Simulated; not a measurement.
Timings for CH8ClInSiSn: LDA, CCSD(T) and more

CH8ClInSiSn (SMILES [CH3][SnH2][SiH2][InH][Cl]) has 13 atoms, and is taken here as neutral and with spin multiplicity 1. A run at the CCSD(T)/def2-TZVPP level (327 basis functions) needed 11 s, on one NVIDIA H100 GPU and 2 threads of an AMD EPYC 7R13 (Zen 3). Every run below took under a minute.

Neighbour distances include: In–Cl 2.37 Å, Sn–Si 2.57 Å, In–Si 2.55 Å, Sn–C 2.14 Å. Single points, run with an electronic-structure code. Settings: core potential. Each one ran with one NVIDIA H100 GPU and 2 threads of an AMD EPYC 7R13 (Zen 3).

Method     Basis                       Energy (hartree)  Correlation energy (hartree)  HOMO–LUMO gap (eV)  Dipole (D)  Wall time  Notes
LDA        def2-TZVPP (327 functions)  −1193.39999       –                             3.42                –           2.1 s
BLYP-D4    def2-TZVPP (327 functions)  −1197.01022       –                             3.46                –           2.6 s
B97M-V     def2-TZVPP (327 functions)  −1196.95030       –                             3.83                –           3.9 s
r²SCAN-D4  def2-TZVPP (327 functions)  −1197.20325       –                             3.97                2.24        3.9 s      also forces
BHLYP-D4   def2-TZVPP (327 functions)  −1196.97083       –                             6.79                –           2.0 s
HSE06-D4   def2-TZVPP (327 functions)  −1196.80145       –                             4.51                –           2.8 s
PBE0-D4    def2-TZVPP (327 functions)  −1196.82260       –                             5.25                –           2.3 s
PBE-QIDH   def2-TZVPP (327 functions)  −1196.23693       –                             –                   –           3.7 s      19 frozen orbitals
MP2        def2-QZVPP (601 functions)  −1195.19046       −1.55969                      –                   –           4.6 s      19 frozen orbitals
RPA@PBE    def2-TZVPP (327 functions)  −1195.30269       −1.78033                      –                   –           5.0 s      19 frozen orbitals
CCSD(T)    def2-TZVPP (327 functions)  −1194.81406       −1.20960                      –                   –           11 s       19 frozen orbitals

No ratio to LDA/def2-TZVPP is drawn for the higher levels, because of different settings or a GPU on a shared host.

The CCSD(T)/def2-TZVPP run was launched with:
    dft run in.yaml --threads 2 --pin off --events-out ev --progress --plain --max-ram 22528MiB --backend cuda --devices 0, --max-vram 18GiB

Each time is the wall time of a single run on a host shared with other jobs, which makes it rough. Other jobs may have used the GPU too. The times of the program are those of a development build of December 2026. Unless noted, its times include a search for a lower state from other starts. Results belong to these settings; their convergence is not shown here.
